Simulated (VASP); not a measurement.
# Timings for Rh3InN: PBEsol and r²SCAN

The system is a crystal of composition Rh3InN. A relaxation of cell and atoms at the r²SCAN level (5 atoms, 6×6×6 k mesh) finished in 13 min in VASP, with 1 MPI rank on an AMD EPYC (Zen 5).

Starting cell: 5 atoms, space group Pm-3m, edges of 4.152 Å, angles of 90°, 14.31 Å³ per atom. Relaxation of cell and atoms, run with VASP 6.6.1. Settings: plane waves to 660 eV with PAW (In_d, N, Rh_pv); a 6×6×6 k mesh; no spin polarisation. r²SCAN took 13 min with 1 MPI rank on an AMD EPYC (Zen 5). Result: relaxed volume 13.73 Å³/atom, no gap.

The time of r²SCAN includes a first relaxation with PBE, which took 1.7 min.

Starting cell: 5 atoms, space group Pm-3m, edges of 3.980 Å, angles of 90°, 12.61 Å³ per atom. Relaxation of cell and atoms, run with VASP 6.6.1. Settings: plane waves to 600 eV with PAW (In_d, N, Rh_pv); a 5×5×5 k mesh; no spin polarisation. PBEsol took 69 s with 1 MPI rank on an AMD EPYC 7R43 (Zen 3). Result: relaxed volume 13.42 Å³/atom, no gap.

Each step of the r²SCAN run was launched with `mpirun -np 1 vasp_std > vasp.out`.

Each time is the wall time of a single run on a shared host, where other jobs can slow it. The results hold for the settings shown, and need not be converged.
